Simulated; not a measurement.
CH4BClF2 at 12 levels of theory: results, times and hardware

CH4BClF2 has 9 atoms, and is taken here as neutral and with spin multiplicity 1. A run at the CCSD(T)/def2-TZVPP level (222 basis functions) needed 80 s, on 4 threads of an Intel Xeon at 2.7 GHz. Every run below took under five minutes.

Neighbour distances include: B–Cl 2.14 Å, B–F 1.33 Å, B–C 1.72 Å, Cl–H 1.57 Å. The geometry comes from a search for a transition state. Single points, computed with an electronic-structure code. Each run used 4 threads of an Intel Xeon at 2.7 GHz.

Method     Basis                       Energy (hartree)  Correlation energy (hartree)  HOMO–LUMO gap (eV)  Wall time  Notes
LDA        def2-TZVPP (222 functions)  −722.05908        –                             –                   1.4 s
PBE-D4     def2-TZVPP (222 functions)  −725.00029        –                             –                   1.7 s
B97M-V     def2-TZVPP (222 functions)  −725.28804        –                             –                   5.5 s
r²SCAN-D4  def2-TZVPP (222 functions)  −725.32008        –                             –                   2.7 s
HF         STO-3G (33 functions)       −714.76810        –                             –                   0.20 s
B3LYP-D4   def2-TZVPP (222 functions)  −725.49674        –                             –                   2.1 s
PBE0-D4    def2-TZVPP (222 functions)  −725.04572        –                             9.53                2.3 s
ωB97M-V    def2-TZVPP (222 functions)  −725.35491        –                             –                   5.0 s
PBE-QIDH   def2-TZVPP (222 functions)  −724.92512        –                             –                   4.9 s      9 frozen orbitals
MP2        def2-QZVPP (418 functions)  −724.56680        −1.09379                      –                   19 s       9 frozen orbitals
RPA@PBE    def2-TZVPP (222 functions)  −724.96484        −1.57611                      –                   4.5 s      9 frozen orbitals
CCSD(T)    def2-TZVPP (222 functions)  −724.52164        −1.07334                      –                   80 s       9 frozen orbitals

With matching settings and hardware, PBE-QIDH/def2-TZVPP took about 2.9 times as long as PBE-D4/def2-TZVPP, RPA@PBE/def2-TZVPP about 2.6 times and CCSD(T)/def2-TZVPP about 47 times. No ratio to PBE-D4/def2-TZVPP is drawn for MP2/def2-QZVPP, since the runs differ in settings.

The CCSD(T)/def2-TZVPP run was launched with:
    dft run in.yaml --threads 4 --pin off --events-out ev --progress --plain --max-ram 9574MiB

Each time is the wall time of a single run on a host shared with other jobs, which makes it rough. The program was a development build of December 2026, and later builds may differ in speed. Unless noted, its times include a search for a lower state from other starts. The results hold for the settings shown, and need not be converged.
